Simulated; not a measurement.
# AlHS: results and run times by method

AlHS has 3 atoms, and is taken here with a charge of +1 and with spin multiplicity 4, which need not be its ground state. A run at the CCSD(T)/def2-QZVPP level (170 basis functions) finished in 1.7 min, on 4 threads of an Arm Neoverse N1.

Neighbour distances: Al–S 2.18 Å, S–H 1.35 Å. Single points, computed with an electronic-structure code.

| Method | Basis | Energy (hartree) | Correlation energy (hartree) | Wall time | Hardware | Notes |
| --- | --- | --- | --- | --- | --- | --- |
| PBE | 6-31G (28 functions) | −640.39758 | – | 1.2 s | 1 thread, AMD EPYC 7R13 (Zen 3) | unrestricted |
| r²SCAN | 6-31G (28 functions) | −640.65538 | – | 2.9 s | 1 thread, AMD EPYC 7R13 (Zen 3) | unrestricted |
| HF | 6-31G (28 functions) | −639.58201 | – | 0.34 s | 1 thread, AMD EPYC 7R13 (Zen 3) | unrestricted |
| B3LYP | 6-31G (28 functions) | −640.74084 | – | 1.8 s | 1 thread, AMD EPYC 7R13 (Zen 3) | unrestricted |
| PBE0 | 6-31G (28 functions) | −640.45455 | – | 1.1 s | 1 thread, AMD EPYC 7R13 (Zen 3) | unrestricted |
| ωB97M-V | 6-31G (28 functions) | −640.65842 | – | 5.5 s | 1 thread, AMD EPYC 7R13 (Zen 3) | unrestricted |
| B2PLYP | 6-31G (28 functions) | −640.41854 | – | 1.9 s | 1 thread, AMD EPYC 7R13 (Zen 3) | 10 frozen orbitals; unrestricted |
| RPA@PBE | 6-31G (28 functions) | −639.68570 | −0.11830 | 2.3 s | 1 thread, AMD EPYC 7R13 (Zen 3) | 10 frozen orbitals; unrestricted |
| CCSD(T) | 6-31G (28 functions) | −639.64245 | −0.06044 | 1.1 s | 1 thread, AMD EPYC 7R13 (Zen 3) | 10 frozen orbitals; unrestricted |
| CCSD(T) | def2-QZVPP (170 functions) | −639.92885 | −0.21830 | 1.7 min | 4 threads, Arm Neoverse N1 | 10 frozen orbitals; unrestricted |
| CCSDT(Q) | 6-31G (28 functions) | −639.64275 | −0.06073 | 2.9 s | 1 thread, AMD EPYC 7R13 (Zen 3) | 10 frozen orbitals; unrestricted |
| CCSDTQ | 6-31G (28 functions) | −639.64275 | −0.06074 | 9.5 s | 1 × NVIDIA H100 + 2 threads, AMD EPYC 7R13 (Zen 3) | 10 frozen orbitals; unrestricted |
| full CI | 6-31G (28 functions) | −639.64273 | – | 3.0 s | 1 × NVIDIA H100 + 2 threads, AMD EPYC 7R13 (Zen 3) | 10 frozen orbitals; restricted open-shell |

No ratio to PBE/6-31G is drawn for the higher levels, because of different hardware or settings or searches for a lower state. CCSDTQ/6-31G lies 0.30 millihartree below CCSD(T)/6-31G.

The CCSD(T)/def2-QZVPP run was launched with `dft run in.yaml --threads 4 --pin off --events-out ev --progress --plain --max-ram 9574MiB`.

Times are wall-clock times, each measured once on a shared host, where other jobs can slow it. Other jobs may have used the GPU too. The program was a development build of December 2026, and later builds may differ in speed. Unless noted, its times include a search for a lower state from other starts. The results hold for the settings shown, and need not be converged.
